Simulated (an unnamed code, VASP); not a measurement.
# The cost of calculations on NaTmSe2

The system is a crystal of composition NaTmSe2. A run at the r²SCAN+U level (4 atoms, 5×5×5 k mesh) took 32 s in the unnamed code, on 4 threads of an Intel Xeon Platinum 8259CL (Cascade Lake).

Cell: 4 atoms, space group R-3m, edges of 7.843 Å, angles of 30.4°, 27.43 Å³ per atom. Single point with forces, stress and populations, run with the unnamed code. Settings: plane waves to 500 eV with PAW; a 5×5×5 k mesh; spin-polarised. r²SCAN+U (U = 2.5 eV on Tm) took 32 s on 4 threads of an Intel Xeon Platinum 8259CL (Cascade Lake). Result: no gap, pressure 0.0 GPa, net moment 1.84 μB.

Another cell: 4 atoms, space group R-3m, edges of 7.362 Å, angles of 32.1°, 25.08 Å³ per atom. Single point with forces, stress, populations and fields on a grid, computed with VASP 6.6.1. Settings: plane waves to 600 eV with PAW (Na_pv, Se, Tm); a 5×5×5 k mesh; spin-polarised; PBE+U (U = 4 eV on Tm). Result: no gap, pressure 3.2 GPa, largest force 0.222 eV/Å, net moment 1.70 μB.

The r²SCAN+U run was launched with `dft run input.yaml --threads 4 --pin off --max-ram 6144MiB --backend cpu --events-out ev --progress --plain --runs-dir out`.

Times are wall-clock times, each measured once on a shared host, where other jobs can slow it. The unnamed code was a development build of December 2026, and later builds may differ in speed. Some runs may not have reached the lowest state. The results hold for the settings shown, and need not be converged.
